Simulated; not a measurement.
BSiH6O: results and run times by method

BSiH6O has 9 atoms, and is taken here with a charge of +1 and with spin multiplicity 1. A run at the CCSD(T)/def2-TZVPP level (188 basis functions) needed 24 s, on 2 threads of an Arm Neoverse V2. Every run below took under a minute.

Neighbour distances include: B–Si 2.02 Å, B–O 1.46 Å, Si–H 1.48 to 1.49 Å, O–H 0.97 Å. Single points, run with an electronic-structure code. Settings: def2-TZVPP (188 functions). Each one ran with 2 threads of an Arm Neoverse V2.

Method     Energy (hartree)  Correlation energy (hartree)  HOMO–LUMO gap (eV)  Wall time  Notes
PBE-D4     −392.64335        –                             –                   1.4 s
r²SCAN-D4  −392.84020        –                             –                   2.5 s
B3LYP-D4   −392.96588        –                             –                   2.0 s
PBE0-D4    −392.68518        –                             6.72                1.9 s
ωB97M-V    −392.85128        –                             –                   6.0 s
CCSD(T)    −392.27961        −0.51897                      –                   24 s       7 frozen orbitals

On like hardware and at like settings, r²SCAN-D4 took about 1.8 times as long as PBE-D4, ωB97M-V about 4.5 times and CCSD(T) about 17 times.

The CCSD(T) run was launched with:
    dft run in.yaml --threads 2 --pin off --events-out ev --progress --plain --max-ram 4352MiB

Times are wall-clock times, each measured once on a host shared with other jobs, which makes it rough. The times of the program are those of a development build of December 2026. Unless noted, its times include a search for a lower state from other starts. Results belong to these settings; their convergence is not shown here.
